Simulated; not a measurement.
# AlGeSiH5: results and run times by method

AlGeSiH5 has 8 atoms, and is taken here with a charge of −1 and with spin multiplicity 2. A run at the PBE0-DH/aug-cc-pVDZ level (135 basis functions) took 27 s, on 2 threads of an Arm Neoverse V1. Every run below took under a minute.

Neighbour distances include: Ge–Si 2.44 Å, Al–Ge 2.45 Å, Al–Si 2.42 Å, Ge–H 1.54 Å. Single point with forces, run with an electronic-structure code. Settings: def2-TZVPD (185 functions); unrestricted. B3LYP5 took 12 s on 2 threads of an Arm Neoverse V1. Result: energy −2611.77498 hartree.

Another geometry was used too. Neighbour distances include: Ge–Si 2.45 Å, Al–Ge 2.41 Å, Al–Si 2.37 Å, Ge–H 1.41 to 1.69 Å. The geometry need not be a minimum. Single point with forces, computed with an electronic-structure code. Settings: aug-cc-pVDZ (135 functions); unrestricted. PBE0-DH (19 frozen orbitals) took 27 s on 2 threads of an Arm Neoverse V1. Result: energy −2611.19064 hartree.

The PBE0-DH/aug-cc-pVDZ run was launched with `dft run in.yaml --threads 2 --pin off --events-out ev --progress --plain --max-ram 4352MiB`.

Times are wall-clock times, each measured once on a shared host, where other jobs can slow it. The program was a development build of December 2026, and later builds may differ in speed. Unless noted, its times include a search for a lower state from other starts. Results belong to these settings; their convergence is not shown here.
